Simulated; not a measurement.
# C6H16F2N2Sn: results and run times by method

C6H16F2N2Sn (SMILES CC(C)[NH][Sn]([F])([F])[NH]C(C)C) has 27 atoms, and is taken here as neutral and with spin multiplicity 1. A run at the CCSD(T)/def2-TZVPP level (584 basis functions) took 88 s, on one NVIDIA H100 GPU and 11 threads of an AMD EPYC 7R13 (Zen 3).

Neighbour distances include: Sn–F 1.91 to 1.92 Å, Sn–N 1.98 to 2.00 Å, C–N 1.46 Å, C–C 1.52 Å. Single points, computed with an electronic-structure code. Settings: core potential. Hardware for each run: one NVIDIA H100 GPU and 11 threads of an AMD EPYC 7R13 (Zen 3).

| Method | Basis | Energy (hartree) | Correlation energy (hartree) | HOMO–LUMO gap (eV) | Dipole (D) | Wall time | Notes |
| --- | --- | --- | --- | --- | --- | --- | --- |
| LDA | def2-TZVPP (584 functions) | −757.33267 | – | 3.62 | – | 2.2 s |  |
| revPBE-D4 | def2-TZVPP (584 functions) | −762.01054 | – | 3.84 | – | 1.9 s |  |
| B97M-V | def2-TZVPP (584 functions) | −762.00397 | – | 4.35 | – | 2.9 s |  |
| r²SCAN-D4 | def2-TZVPP (584 functions) | −761.87921 | – | 4.33 | 4.36 | 2.6 s | also forces |
| HSE06-D4 | def2-TZVPP (584 functions) | −761.46256 | – | 5.38 | – | 2.2 s |  |
| PBE0-D4 | def2-TZVPP (584 functions) | −761.49446 | – | 6.16 | – | 2.0 s |  |
| r²SCANh-D4 | def2-TZVPP (584 functions) | −761.84193 | – | 5.20 | – | 2.2 s |  |
| PBE-QIDH | def2-TZVPP (584 functions) | −761.21640 | – | – | – | 3.2 s | 14 frozen orbitals |
| MP2 | def2-QZVPP (1132 functions) | −760.65300 | −2.66776 | – | – | 6.5 s | 14 frozen orbitals |
| RPA@PBE | def2-TZVPP (584 functions) | −761.44991 | −3.63172 | – | – | 4.0 s | 14 frozen orbitals |
| CCSD(T) | def2-TZVPP (584 functions) | −760.41429 | −2.45878 | – | – | 88 s | 14 frozen orbitals |

No ratio to LDA/def2-TZVPP is drawn for the higher levels, because of different settings or a GPU on a shared host.

The CCSD(T)/def2-TZVPP run was launched with `dft run in.yaml --threads 11 --pin off --events-out ev --progress --plain --max-ram 120832MiB --backend cuda --devices 0, --max-vram 75GiB`.

Each time is the wall time of a single run on a shared host, where other jobs can slow it. The times of the program are those of a development build of December 2026. Unless noted, its times include a search for a lower state from other starts. Results belong to these settings; their convergence is not shown here.
